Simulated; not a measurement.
# The cost of calculations on Si2NH

Si2NH (SMILES N1=[Si]=[SiH]1) has 4 atoms, and is taken here as neutral and with spin multiplicity 1. A run at the CCSD(T)/def2-TZVPP level (129 basis functions) finished in 22 s, on 1 thread of an AMD EPYC (Zen 3). Every run below took under a minute.

Neighbour distances: Si–Si 2.28 Å, Si–N 1.70 to 1.74 Å, Si–H 1.47 Å. Single points, run with an electronic-structure code. Each one ran with 1 thread of an AMD EPYC (Zen 3).

| Method | Basis | Energy (hartree) | Wall time | Notes |
| --- | --- | --- | --- | --- |
| r²SCAN-D4 | def2-SVP (55 functions) | −633.94799 | 2.5 s | no search from other starts |
| HF | STO-3G (24 functions) | −625.39786 | 0.68 s |  |

No cost ratio is given, since the runs differ in settings.

Another geometry was used too. Neighbour distances: Si–Si 2.38 Å, Si–N 1.69 to 1.76 Å, Si–H 1.53 Å. Single point, run with an electronic-structure code. Settings: def2-TZVPP (129 functions). CCSD(T) (11 frozen orbitals) took 22 s on 1 thread of an AMD EPYC (Zen 3). Result: energy −633.30804 hartree, correlation energy −0.45284 hartree.

Another geometry was used too. Neighbour distances: Si–Si 2.53 Å, Si–N 1.65 to 1.80 Å, Si–H 1.57 Å. Single point, run with an electronic-structure code. Settings: def2-TZVPD (132 functions). PBE0 took 1.9 s on 1 thread of an Intel Xeon 6975P-C (Granite Rapids). Result: energy −633.98012 hartree.

The CCSD(T)/def2-TZVPP run was launched with `dft run input.yaml --threads 1 --pin off --max-ram 2610MiB --events-out events.jsonl --progress --plain --runs-dir runs`.

Each time is the wall time of a single run on a shared host, where other jobs can slow it. The program was a development build of December 2026, and later builds may differ in speed. Unless noted, its times include a search for a lower state from other starts. The results hold for the settings shown, and need not be converged.
